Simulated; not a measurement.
How long does r²SCAN take for PdAu2Ag?

The system is a crystal of composition PdAu2Ag. A relaxation of cell and atoms at the r²SCAN level (4 atoms, 12×12×12 k mesh) took 1.7 min, on 1 thread of an Arm Neoverse V2. Every run below took under five minutes.

Starting cell: 4 atoms, space group Fm-3m, edges of 4.575 Å, angles of 60°, 16.93 Å³ per atom. Relaxations of cell and atoms, computed with an electronic-structure code. Settings: a 12×12×12 k mesh; no spin polarisation.

Method  Basis        Relaxed volume (Å³/atom)  Gap (eV)  Wall time  Hardware
PBE     PAW, 420 eV  17.31                     none      1.8 min    1 thread, AMD EPYC 7R43 (Zen 3)
r²SCAN  PAW, 500 eV  16.87                     none      1.7 min    1 thread, Arm Neoverse V2

No ratio is drawn from the two times, since the runs differ in hardware and settings.

The r²SCAN run was launched with:
    dft run input.yaml --threads 1 --pin off --max-ram 2560MiB --backend cpu --events-out ev --progress --plain --runs-dir out

Times are wall-clock times, each measured once on a host shared with other jobs, which makes it rough. The program was a development build of December 2026, and later builds may differ in speed. Results belong to these settings; their convergence is not shown here.
